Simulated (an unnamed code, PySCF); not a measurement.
# What CCSD(T) cost for CH3F3Zr

CH3F3Zr (SMILES [CH3][Zr]([F])([F])[F]) has 8 atoms, and is taken here as neutral and with spin multiplicity 1. A run at the CCSD(T)/def2-TZVPP level (222 basis functions) finished in 3.6 min in the unnamed code, on 4 threads of an Arm Neoverse V1.

Neighbour distances: Zr–F 1.90 Å, Zr–C 2.20 Å, C–H 1.10 Å. Single points, run with the unnamed code. Settings: core potential. Each one ran with 4 threads of an Arm Neoverse V1.

| Method | Basis | Energy (hartree) | Correlation energy (hartree) | HOMO–LUMO gap (eV) | Dipole (D) | Wall time | Notes |
| --- | --- | --- | --- | --- | --- | --- | --- |
| LDA | def2-TZVPP (222 functions) | −384.52439 | – | 4.77 | – | 1.1 s |  |
| BLYP-D4 | def2-TZVPP (222 functions) | −386.86403 | – | 4.84 | – | 2.1 s |  |
| B97M-V | def2-TZVPP (222 functions) | −386.82085 | – | 5.49 | – | 9.5 s |  |
| r²SCAN-D4 | def2-TZVPP (222 functions) | −386.79858 | – | 5.38 | 1.05 | 4.8 s | also forces |
| HSE06-D4 | def2-TZVPP (222 functions) | −386.55273 | – | 6.39 | – | 3.0 s |  |
| PBE0-D4 | def2-TZVPP (222 functions) | −386.56874 | – | 7.18 | – | 2.6 s |  |
| ωB97X-V | def2-TZVPP (222 functions) | −386.77104 | – | 11.78 | – | 8.0 s |  |
| B2PLYP | def2-TZVPP (222 functions) | −386.63915 | – | – | – | 4.9 s | 4 frozen orbitals |
| MP2 | def2-QZVPP (399 functions) | −386.31749 | −1.41792 | – | – | 14 s | 4 frozen orbitals |
| RPA@PBE | def2-TZVPP (222 functions) | −386.73337 | −1.94132 | – | – | 6.0 s | 4 frozen orbitals |
| CCSD(T) | def2-TZVPP (222 functions) | −386.21306 | −1.33412 | – | – | 3.6 min | 4 frozen orbitals |

On like hardware and at like settings, B2PLYP/def2-TZVPP took about 4.3 times as long as LDA/def2-TZVPP, RPA@PBE/def2-TZVPP about 5.2 times and CCSD(T)/def2-TZVPP about 190 times. No ratio to LDA/def2-TZVPP is drawn for r²SCAN-D4/def2-TZVPP or MP2/def2-QZVPP, since the runs differ in settings.

Neighbour distances: Zr–F 1.90 Å, Zr–C 2.20 Å, C–H 1.10 Å. Single points, computed with PySCF 2.14.0. Settings: density fitting; core potential. Each one ran with 2 threads of an Intel Xeon Platinum 8259CL (Cascade Lake).

| Method | Basis | Energy (hartree) | Correlation energy (hartree) | HOMO–LUMO gap (eV) | Dipole (D) | Notes |
| --- | --- | --- | --- | --- | --- | --- |
| PBE-D4 | def2-TZVPP (222 functions) | −386.59817 | – | 4.87 | 1.02 |  |
| r²SCAN-D4 | def2-TZVPP (222 functions) | −386.79869 | – | 5.38 | 1.06 |  |
| PBE0-D4 | def2-TZVPP (222 functions) | −386.56884 | – | 7.18 | 1.11 |  |
| PBE-QIDH | def2-TZVPP (222 functions) | −386.46590 | – | – | – | 4 frozen orbitals |
| MP2 | def2-TZVPP (222 functions) | −386.16033 | −1.28138 | – | – | 4 frozen orbitals |
| CCSD(T) | def2-SVP (102 functions) | −385.43555 | −0.99495 | – | – | 4 frozen orbitals |

The CCSD(T)/def2-TZVPP run was launched with `dft run in.yaml --threads 4 --pin off --events-out ev --progress --plain --max-ram 10444MiB`.

Each time is the wall time of a single run on a host shared with other jobs, which makes it rough. The times of the unnamed code are those of a development build of December 2026. Unless noted, its times include a search for a lower state from other starts. The results hold for the settings shown, and need not be converged.
